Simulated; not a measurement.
C2H2F at 2 levels of theory: results, times and hardware

C2H2F has 5 atoms, and is taken here as neutral and with spin multiplicity 2. A run at the r²SCAN-D4/def2-SVP level (52 basis functions) finished in 1.5 s, on 1 thread of an AMD EPYC 7R43 (Zen 3). Every run below took under ten seconds.

Neighbour distances: C–F 1.53 to 1.54 Å, C–C 1.40 Å, C–H 1.08 Å. Single points, computed with an electronic-structure code. Settings: unrestricted. Each run used 1 thread of an AMD EPYC 7R43 (Zen 3).

Method     Basis                    Energy (hartree)  Wall time  Notes
r²SCAN-D4  def2-SVP (52 functions)  −176.77637        1.5 s      no search from other starts
HF         STO-3G (17 functions)    −173.74856        0.18 s

No cost ratio is given, since the runs differ in settings.

The r²SCAN-D4/def2-SVP run was launched with:
    dft run input.yaml --threads 1 --pin off --max-ram 2610MiB --events-out events.jsonl --progress --plain --runs-dir runs

Each time is the wall time of a single run on a shared host, where other jobs can slow it. The times of the program are those of a development build of December 2026. Unless noted, its times include a search for a lower state from other starts. Results belong to these settings; their convergence is not shown here.
